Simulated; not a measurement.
# Timings for C2H5AlFI: HF and r²SCAN

C2H5AlFI has 10 atoms, and is taken here as neutral and with spin multiplicity 1. A run at the r²SCAN-D4/def2-SVP level (111 basis functions) needed 2.1 s, on 2 threads of an Arm Neoverse V2. Every run below took under ten seconds.

Neighbour distances include: C–I 2.19 Å, Al–F 1.65 Å, Al–C 1.96 Å, C–C 1.60 Å. No bond of normal length joins C2H3AlFI, H and H, which come within 0.84 Å. Single points, run with an electronic-structure code. Each one ran with 2 threads of an Arm Neoverse V2.
- r²SCAN-D4 (def2-SVP, 111 functions; no search from other starts; core potential): 2.1 s; energy −718.94297 hartree
- HF (STO-3G, 56 functions): 0.36 s; energy −7265.35049 hartree

No ratio is drawn from the two times, since the runs differ in settings.

The r²SCAN-D4/def2-SVP run was launched with `dft run input.yaml --threads 2 --pin off --max-ram 4350MiB --events-out events.jsonl --progress --plain --runs-dir runs`.

Each time is the wall time of a single run on a shared host, where other jobs can slow it. The program was a development build of December 2026, and later builds may differ in speed. Unless noted, its times include a search for a lower state from other starts. Results belong to these settings; their convergence is not shown here.
